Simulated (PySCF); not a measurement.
# C6H8FNO: results and run times by method

C6H8FNO (SMILES O=CNCCC1=CC1F) has 17 atoms, and is taken here as neutral and with spin multiplicity 1. An NMR calculation at the PBE0/6-31++G** level (210 basis functions) took 32 s in PySCF, on 1 thread of an Arm Neoverse V1.

Neighbour distances include: C–F 1.40 Å, C–O 1.21 Å, C–N 1.35 to 1.44 Å, C–C 1.31 to 1.54 Å. NMR calculations, run with PySCF 2.14.0 (with in-house routines). Settings: density fitting. Each run used 1 thread of an Arm Neoverse V1.
- PBE (pcSseg-1, 193 functions; also field gradients and a triplet excitation): 55 s; mean C shielding 88.6 ppm, mean H shielding 26.67 ppm, HOMO–LUMO gap 4.41 eV
- PBE0 (6-31++G**, 210 functions): 32 s; mean C shielding 109.9 ppm, mean H shielding 26.82 ppm, HOMO–LUMO gap 7.04 eV

No ratio is drawn from the two times, since the runs differ in settings.

Times are wall-clock times, each measured once on a shared host, where other jobs can slow it. The results hold for the settings shown, and need not be converged.
